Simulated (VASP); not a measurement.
# Li16Br16: results and run times by method

The system is a supercell of composition Li16Br16 with a charge of +1 per cell. A run at the PBE0 level (32 atoms, 1×1×1 k mesh) took 6.8 min in VASP, on one NVIDIA H100 GPU and 1 MPI rank on an Intel Xeon Platinum 8481C (Sapphire Rapids). Every run below took under ten minutes.

Cell: 32 atoms, edges of 9.545 Å, angles of 109.5°, 20.92 Å³ per atom. Single point with forces, stress and populations, computed with VASP 6.6.1. Settings: plane waves to 650 eV with PAW (Br, Li_sv); a 1×1×1 k mesh; spin-polarised; total moment held. PBE0 (PRECFOCK = Fast) took 6.8 min on one NVIDIA H100 GPU and 1 MPI rank on an Intel Xeon Platinum 8481C (Sapphire Rapids). Result: largest force 0.024 eV/Å, net moment 1.00 μB.

The time of PBE0 includes a first step with PBE, which took 1.7 min.

Cell: 32 atoms, edges of 9.545 Å, angles of 109.5°, 20.92 Å³ per atom. Its atoms' positions may differ from those above. Single point with forces, stress and populations, computed with VASP 6.6.1. Settings: plane waves to 520 eV with PAW (Br, Li_sv); a 1×1×1 shifted k mesh; spin-polarised; total moment held. PBE took 9.1 min with 1 MPI rank on an Intel Xeon 6975P-C (Granite Rapids). Result: largest force 0.009 eV/Å, net moment 1.00 μB.

Each step of the PBE0 run was launched with `mpirun -np 1 vasp_gam > vasp.out`.

Each time is the wall time of a single run on a shared host, where other jobs can slow it. Other jobs may have used the GPU too. The 1×1×1 mesh is coarse, and a denser one would cost more. Results belong to these settings; their convergence is not shown here.
